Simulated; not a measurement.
# Na3Pb at 3 levels of theory: results, times and hardware

Na3Pb has 4 atoms, and is taken here with a charge of −1 and with spin multiplicity 1. A run at the PBE0-D4/def2-TZVPD level (161 basis functions) needed 1.2 s, on 4 threads of an AMD EPYC 9R45 (Zen 5), building on an earlier run. Every run below took under ten seconds.

Neighbour distances: Na–Pb 3.06 to 3.12 Å, Na–Na 3.49 to 3.50 Å. Single points, computed with an electronic-structure code. Settings: def2-TZVPD (161 functions); no search from other starts; core potential; started from an earlier run. Each one ran with 4 threads of an AMD EPYC 9R45 (Zen 5).
- PBE-D4: 0.65 s; energy −679.51289 hartree, HOMO–LUMO gap 0.35 eV
- r²SCAN-D4: 1.3 s; energy −679.81038 hartree, HOMO–LUMO gap 0.41 eV
- PBE0-D4: 1.2 s; energy −679.51393 hartree, HOMO–LUMO gap 1.19 eV

No ratio to PBE-D4 is drawn for r²SCAN-D4 or PBE0-D4, because of a start from an earlier run. The highest filled level lies above zero in at least one run, where the extra charge is then held only by the finite basis.

The PBE0-D4 run was launched with `dft run in.yaml --threads 4 --pin off --events-out ev --progress --plain --max-ram 3916MiB`.

Each time is the wall time of a single run on a shared host, where other jobs can slow it. The times of the program are those of a development build of December 2026. Results belong to these settings; their convergence is not shown here.
